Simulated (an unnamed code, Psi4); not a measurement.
# C3H5Br at 18 levels of theory: results, times and hardware

C3H5Br (SMILES C=CCBr) has 9 atoms, and is taken here as neutral and with spin multiplicity 1. A run at the CCSD(T)/def2-TZVPP level (211 basis functions) took 47 s in the unnamed code, on 4 threads of an Intel Xeon Platinum 8488C (Sapphire Rapids). Every run below took under five minutes.

Neighbour distances: C–Br 1.96 Å, C–C 1.33 to 1.48 Å, C–H 1.08 to 1.09 Å. Single points, run with the unnamed code. Each one ran with 4 threads of an Intel Xeon Platinum 8488C (Sapphire Rapids).

| Method | Basis | Energy (hartree) | Correlation energy (hartree) | HOMO–LUMO gap (eV) | Dipole (D) | Wall time | Notes |
| --- | --- | --- | --- | --- | --- | --- | --- |
| LDA | def2-TZVPP (211 functions) | −2686.83216 | – | 4.69 | – | 0.75 s |  |
| BLYP-D4 | def2-TZVPP (211 functions) | −2691.48385 | – | 4.72 | – | 1.1 s |  |
| B97M-V | def2-TZVPP (211 functions) | −2691.04461 | – | 5.38 | – | 3.9 s |  |
| r²SCAN-D4 | def2-TZVPP (211 functions) | −2691.41532 | – | 5.22 | 2.03 | 2.1 s | also forces |
| BHLYP-D4 | def2-TZVPP (211 functions) | −2691.42741 | – | 9.05 | – | 1.6 s |  |
| HSE06-D4 | def2-TZVPP (211 functions) | −2691.06145 | – | 6.18 | – | 1.8 s |  |
| PBE0-D4 | def2-TZVPP (211 functions) | −2691.06452 | – | 6.96 | – | 1.6 s |  |
| PBE-QIDH | def2-TZVPP (211 functions) | −2690.73183 | – | – | – | 3.0 s | 12 frozen orbitals |
| MP2 | def2-QZVPP (410 functions) | −2690.13149 | −1.12303 | – | – | 13 s | 12 frozen orbitals |
| RPA@PBE | def2-TZVPP (211 functions) | −2690.14881 | −1.23811 | – | – | 2.7 s | 12 frozen orbitals |
| CCSD(T) | def2-TZVPP (211 functions) | −2689.79291 | −0.83914 | – | – | 47 s | 12 frozen orbitals |

With matching settings and hardware, PBE-QIDH/def2-TZVPP took about 2.8 times as long as BLYP-D4/def2-TZVPP, RPA@PBE/def2-TZVPP about 2.5 times and CCSD(T)/def2-TZVPP about 44 times. No ratio to BLYP-D4/def2-TZVPP is drawn for r²SCAN-D4/def2-TZVPP or MP2/def2-QZVPP, since the runs differ in settings.

Neighbour distances: C–Br 1.96 Å, C–C 1.33 to 1.48 Å, C–H 1.08 to 1.09 Å. Single points, run with Psi4 1.11. Settings: 6-31G* (84 functions).

| Method | Energy (hartree) | Correlation energy (hartree) | HOMO–LUMO gap (eV) | Dipole (D) | Hardware | Notes |
| --- | --- | --- | --- | --- | --- | --- |
| PBE | −2690.59508 | – | 4.84 | 2.14 | 1 thread, Intel Xeon 6975P-C (Granite Rapids) |  |
| r²SCAN | −2691.04570 | – | 5.29 | 2.24 | 1 thread, Intel Xeon Platinum 8259CL (Cascade Lake) | also forces |
| HF | −2688.59141 | – | 13.59 | 2.43 | 1 thread, Intel Xeon Platinum 8259CL (Cascade Lake) |  |
| B3LYP | −2691.17733 | – | 6.58 | 2.19 | 1 thread, Intel Xeon Platinum 8259CL (Cascade Lake) | also forces |
| B2PLYP | −2690.60467 | – | – | – | 1 thread, AMD EPYC 7R43 (Zen 3) | 12 frozen orbitals; density fitting for correlation |
| MP2 | −2689.22214 | −0.63073 | – | – | 1 thread, Intel Xeon Platinum 8259CL (Cascade Lake) | 12 frozen orbitals |
| MP3 | −2689.24469 | −0.65328 | – | – | 1 thread, Intel Xeon Platinum 8259CL (Cascade Lake) | 12 frozen orbitals |
| CCSD | −2689.25492 | −0.66350 | – | – | 1 thread, Intel Xeon Platinum 8259CL (Cascade Lake) | 12 frozen orbitals |

MP2 gives 95 % of the correlation energy of CCSD.

The CCSD(T)/def2-TZVPP run was launched with `dft run in.yaml --threads 4 --pin off --events-out ev --progress --plain --max-ram 10444MiB`.

Each time is the wall time of a single run on a shared host, where other jobs can slow it. The times of the unnamed code are those of a development build of December 2026. Unless noted, its times include a search for a lower state from other starts. Results belong to these settings; their convergence is not shown here.
